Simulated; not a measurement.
# Timings for HgBr2: PBE and r²SCAN

The system is a crystal of composition HgBr2. A relaxation of cell and atoms at the r²SCAN level (6 atoms, 6×6×8 k mesh) took 20 min, on 1 thread of an Arm Neoverse N1.

Starting cell: 6 atoms, space group Pnnm, edges of 6.704, 6.908 and 4.512 Å, angles of 90°, 34.83 Å³ per atom. Relaxations of cell and atoms, run with an electronic-structure code. Settings: a 6×6×8 k mesh; no spin polarisation.
- PBE (plane waves to 420 eV with PAW): 3.3 min on 1 thread of an Intel Xeon 6975P-C (Granite Rapids); relaxed volume 34.51 Å³/atom, gap 1.07 eV
- r²SCAN (plane waves to 500 eV with PAW): 20 min on 1 thread of an Arm Neoverse N1; relaxed volume 31.65 Å³/atom, gap 1.34 eV

No cost ratio is given, since the runs differ in hardware and settings.

The r²SCAN run was launched with `dft run input.yaml --threads 1 --pin off --max-ram 3072MiB --backend cpu --events-out ev --progress --plain --runs-dir out`.

Times are wall-clock times, each measured once on a host shared with other jobs, which makes it rough. The program was a development build of December 2026, and later builds may differ in speed. Gaps are read on the k mesh, which can miss the band edges. Results belong to these settings; their convergence is not shown here.
